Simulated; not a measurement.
# The cost of calculations on MgCrInS4

The system is a crystal of composition MgCrInS4. A run at the r²SCAN level (14 atoms, 5×5×5 k mesh) needed 4.8 min, on 1 thread of an Arm Neoverse V2.

Cell: 14 atoms, space group Imma, edges of 7.474 Å, angles of 120.9°, 119.6° and 89.5°, 20.99 Å³ per atom. Single points with forces, stress, populations and field gradients, computed with an electronic-structure code. Settings: a 5×5×5 k mesh; spin-polarised. Hardware for each run: 1 thread of an Arm Neoverse V2.
- PBE (plane waves to 420 eV with PAW): 2.0 min; gap 0.91 eV, pressure −0.1 GPa, largest force 0.073 eV/Å, net moment 6.00 μB
- r²SCAN (plane waves to 500 eV with PAW): 4.8 min; gap 1.43 eV, pressure −1.3 GPa, largest force 0.175 eV/Å, net moment 6.00 μB

No cost ratio is given, since the runs differ in settings.

The r²SCAN run was launched with `dft run input.yaml --threads 1 --pin off --max-ram 3072MiB --backend cpu --events-out ev --progress --plain --runs-dir out`.

Times are wall-clock times, each measured once on a shared host, where other jobs can slow it. The program was a development build of December 2026, and later builds may differ in speed. With spin, its times can include a search for a lower state. Gaps are read on the k mesh, which can miss the band edges. The results hold for the settings shown, and need not be converged.
